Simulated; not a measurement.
# The cost of calculations on CH3B2ClF

CH3B2ClF (SMILES F.[BH+]C=BCl) has 8 atoms, and is taken here with a charge of +1 and with spin multiplicity 1. A run at the r²SCAN-D4/def2-SVP level (89 basis functions) finished in 4.5 s, on 1 thread of an AMD EPYC (Zen 3). Every run below took under ten seconds.

Neighbour distances include: B–Cl 1.56 Å, B–C 1.40 to 1.45 Å, F–H 0.94 Å, C–H 1.10 Å. No bond of normal length joins CH2B2Cl and HF, which come within 2.41 Å. Single points, run with an electronic-structure code. Hardware for each run: 1 thread of an AMD EPYC (Zen 3).

| Method | Basis | Energy (hartree) | HOMO–LUMO gap (eV) | Wall time | Notes |
| --- | --- | --- | --- | --- | --- |
| r²SCAN-D4 | def2-SVP (89 functions) | −648.91353 | 4.64 | 4.5 s | no search from other starts |
| HF | STO-3G (32 functions) | −640.19085 | – | 0.77 s |  |

No ratio is drawn from the two times, since the runs differ in settings.

The r²SCAN-D4/def2-SVP run was launched with `dft run input.yaml --threads 1 --pin off --max-ram 2610MiB --events-out events.jsonl --progress --plain --runs-dir runs`.

Times are wall-clock times, each measured once on a shared host, where other jobs can slow it. The times of the program are those of a development build of December 2026. Unless noted, its times include a search for a lower state from other starts. Results belong to these settings; their convergence is not shown here.
